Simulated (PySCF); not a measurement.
# The cost of calculations on C9H20Si

C9H20Si (SMILES CC(C)(C)C1CCC[SiH2]C1) has 30 atoms, and is taken here as neutral and with spin multiplicity 1. An NMR calculation at the B3LYP/pcSseg-1 level (277 basis functions) took 1.8 min in PySCF, on 1 thread of an Intel Xeon Platinum 8259CL (Cascade Lake). Every run below took under five minutes.

Neighbour distances: Si–C 1.88 to 1.89 Å, C–C 1.53 to 1.56 Å, Si–H 1.50 Å, C–H 1.10 to 1.11 Å. NMR calculations, run with PySCF 2.14.0 (with in-house routines). Settings: pcSseg-1 (277 functions); density fitting. Each run used 1 thread of an Intel Xeon Platinum 8259CL (Cascade Lake).

| Method | Mean C shielding (ppm) | Mean H shielding (ppm) | HOMO–LUMO gap (eV) | Wall time | Notes |
| --- | --- | --- | --- | --- | --- |
| B3LYP | 150.5 | 30.13 | 8.37 | 1.8 min |  |
| PBE0 | 157.0 | 30.02 | 8.84 | 1.9 min | also field gradients |

No ratio is drawn from the two times, since the runs differ in settings.

Times are wall-clock times, each measured once on a host shared with other jobs, which makes it rough. Results belong to these settings; their convergence is not shown here.
